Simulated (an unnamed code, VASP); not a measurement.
The cost of calculations on Gd

The system is a crystal of composition Gd. A relaxation of cell and atoms at the B3LYP level (2 atoms, 4×4×3 k mesh) took 5.1 min in the unnamed code, on 2 threads of an Intel Xeon at 2.5 GHz (Skylake/Cascade Lake).

Starting cell: 2 atoms, space group P6_3/mmc, edges of 3.636, 3.636 and 5.783 Å, angles of 90°, 90° and 120°, 33.10 Å³ per atom. Relaxations of cell and atoms, computed with the unnamed code. Settings: spin-polarised.

Method  Basis        k mesh   Relaxed volume (Å³/atom)  Gap (eV)  Net moment (μB)  Wall time  Hardware                                                 Notes
PBE     PAW, 420 eV  8×8×5    33.66                     none      15.25            30 s       2 threads, Intel Xeon at 2.5 GHz (Skylake/Cascade Lake)  also fields on a grid
RPBE    PAW, 420 eV  8×8×5    35.45                     none      15.34            42 s       2 threads, Intel Xeon at 2.5 GHz (Skylake/Cascade Lake)  also fields on a grid
r²SCAN  PAW, 500 eV  16×16×9  33.87                     none      15.85            1.7 min    4 threads, Arm Neoverse V1                               also fields on a grid
B3LYP   PAW, 420 eV  4×4×3    35.22                     none      15.75            5.1 min    2 threads, Intel Xeon at 2.5 GHz (Skylake/Cascade Lake)
HSE06   PAW, 420 eV  4×4×3    34.71                     none      15.85            4.2 min    2 threads, Intel Xeon at 2.5 GHz (Skylake/Cascade Lake)  also fields on a grid
PBE0    PAW, 420 eV  4×4×3    34.71                     none      15.84            9.9 min    2 threads, Intel Xeon at 2.5 GHz (Skylake/Cascade Lake)  also fields on a grid

No ratio to PBE is drawn for the higher levels, since the runs differ in hardware or settings.

The cell is the same as at the start above. Single points with forces, stress and populations, computed with VASP 6.6.1. Settings: spin-polarised.

Method   Basis             k mesh  Gap (eV)  Pressure (GPa)  Net moment (μB)  Hardware                                                Notes
PBE+U    PAW (Gd), 600 eV  4×4×3   none      1.3             15.75            1 MPI rank, Intel Xeon                                  U = 6 eV on Gd
r²SCAN   PAW (Gd), 520 eV  8×8×5   none      0.8             15.87            1 MPI rank, Intel Xeon Platinum 8259CL (Cascade Lake)
HF       PAW (Gd), 520 eV  4×4×3   none      10.8            15.88            2 MPI ranks, Intel Xeon Platinum 8259CL (Cascade Lake)
r²SCANh  PAW (Gd), 520 eV  4×4×3   none      1.4             15.87            4 MPI ranks, AMD EPYC 9R14 (Zen 4)                      also fields on a grid

The B3LYP run was launched with:
    dft run input.yaml --threads 2 --pin off --max-ram 5632MiB --backend cpu --events-out ev --progress --plain --runs-dir out

Times are wall-clock times, each measured once on a shared host, where other jobs can slow it. The times of the unnamed code are those of a development build of December 2026. With spin, its times can include a search for a lower state. The 4×4×3 mesh is coarse, and a denser one would cost more. Some runs may not have reached the lowest state. The results hold for the settings shown, and need not be converged.
